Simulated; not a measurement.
How long does HSE06 take for YGa3N4?

The system is a crystal of composition YGa3N4. A run at the HSE06 level (8 atoms, 4×4×4 k mesh) finished in 2.4 min, on 4 threads of an Arm Neoverse V2.

Cell: 8 atoms, space group Pm, edges of 5.304, 3.332 and 5.851 Å, angles of 90°, 89.3° and 90°, 12.92 Å³ per atom. Single points with forces, stress and bands on a path, computed with an electronic-structure code. Settings: no spin polarisation. Hardware for each run: 4 threads of an Arm Neoverse V2.

Method  Basis        k mesh  Gap (eV)  Pressure (GPa)  Largest force (eV/Å)  Wall time
PBE     PAW, 420 eV  6×8×4   1.30      4.3             0.236                 13 s
r²SCAN  PAW, 500 eV  6×8×4   1.67      0.0             0.003                 21 s
HSE06   PAW, 420 eV  4×4×4   2.52      −0.4            0.205                 2.4 min
PBE0    PAW, 420 eV  4×4×4   3.22      −0.5            0.194                 2.2 min

No ratio to PBE is drawn for r²SCAN, HSE06 or PBE0, since the runs differ in settings.

Starting cell: 8 atoms, space group Pm, edges of 5.359, 3.366 and 5.899 Å, angles of 90°, 89.4° and 90°, 13.30 Å³ per atom. Relaxation of cell and atoms, run with an electronic-structure code. Further output: fields on a grid. Settings: plane waves to 500 eV with PAW; a 4×8×4 k mesh; no spin polarisation. r²SCAN took 72 s on 4 threads of an Arm Neoverse V2. Result: relaxed volume 12.92 Å³/atom, gap 1.67 eV.

The HSE06 run was launched with:
    dft run input.yaml --threads 4 --pin off --max-ram 6451MiB --backend cpu --events-out ev --progress --plain --runs-dir out

Times are wall-clock times, each measured once on a host shared with other jobs, which makes it rough. The program was a development build of December 2026, and later builds may differ in speed. Gaps are read on the k mesh, which can miss the band edges. Results belong to these settings; their convergence is not shown here.
